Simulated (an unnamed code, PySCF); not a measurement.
# How long does PBE0 take for C4H4O3S?

C4H4O3S (SMILES C=CC1=COS(=O)O1) has 12 atoms, and is taken here as neutral and with spin multiplicity 1. An NMR calculation at the PBE0/pcSseg-1 level (163 basis functions) took 17 s in PySCF, on 1 thread of an Arm Neoverse V1.

Neighbour distances: S–O 1.43 to 1.70 Å, C–O 1.36 to 1.38 Å, C–C 1.33 to 1.44 Å, C–H 1.07 to 1.08 Å. NMR calculations, computed with PySCF 2.14.0 (with in-house routines). Settings: pcSseg-1 (163 functions); density fitting. Each run used 1 thread of an Arm Neoverse V1.
- PBE: 28 s; mean C shielding 52.1 ppm, mean H shielding 25.51 ppm, HOMO–LUMO gap 3.44 eV
- PBE0: 17 s; mean C shielding 54.2 ppm, mean H shielding 25.47 ppm, HOMO–LUMO gap 5.52 eV

At the same numerical settings on the same kind of machine, PBE0 took about 0.62 times as long as PBE. A ratio under one can come from fewer iterations or a quieter host.

Neighbour distances: S–O 1.43 to 1.70 Å, C–O 1.36 to 1.38 Å, C–C 1.33 to 1.44 Å, C–H 1.07 to 1.08 Å. Single point, run with the unnamed code. Settings: def2-SVP (136 functions); no search from other starts. r²SCAN-D4 result: energy −777.95733 hartree.

The r²SCAN-D4/def2-SVP run was launched with `dft run input.yaml --threads 4 --pin off --max-ram 7830MiB --events-out events.jsonl --progress --plain --runs-dir runs`.

Times are wall-clock times, each measured once on a shared host, where other jobs can slow it. The results hold for the settings shown, and need not be converged.
